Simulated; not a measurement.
How long does HSE06 take for Zr33O64?

The system is a supercell of composition Zr33O64 with a charge of +1 per cell. A run at the HSE06 level (97 atoms, 1×1×1 shifted k mesh) needed 1.9 min, on one NVIDIA GB300 GPU and 8 threads of an Arm Neoverse V2. Every run below took under five minutes.

Cell: 97 atoms, edges of 10.256, 10.423 and 10.590 Å, angles of 90°, 99.6° and 90°, 11.51 Å³ per atom. Single point with forces, populations and analysis of states, computed with an electronic-structure code. Settings: plane waves to 420 eV with PAW; a 1×1×1 shifted k mesh; spin-polarised; symmetry off. HSE06 took 1.9 min on one NVIDIA GB300 GPU and 8 threads of an Arm Neoverse V2. Result: gap 1.27 eV, largest force 0.463 eV/Å, net moment 1.00 μB.

Starting cell: 97 atoms, edges of 10.256, 10.423 and 10.590 Å, angles of 90°, 99.6° and 90°, 11.51 Å³ per atom. Its atoms' positions may differ from those above. Relaxation of the atoms, run with an electronic-structure code. Further output: populations. Settings: plane waves to 420 eV with PAW; a 1×1×1 shifted k mesh; spin-polarised; symmetry off. PBEsol took 18 s on one NVIDIA GB300 GPU and 8 threads of an Arm Neoverse V2. Result: gap 0.42 eV, net moment 1.00 μB.

The HSE06 run was launched with:
    dft run in.yaml --threads 8 --pin off --max-ram 118750MiB --runs-dir r --events-out ev --progress --plain --backend cuda --devices 0,

Times are wall-clock times, each measured once on a shared host, where other jobs can slow it. Other jobs may have used the GPU too. The program was a development build of December 2026, and later builds may differ in speed. With spin, its times can include a search for a lower state. Gaps lie between the cell's highest filled and lowest empty level on the k mesh. Results belong to these settings; their convergence is not shown here.
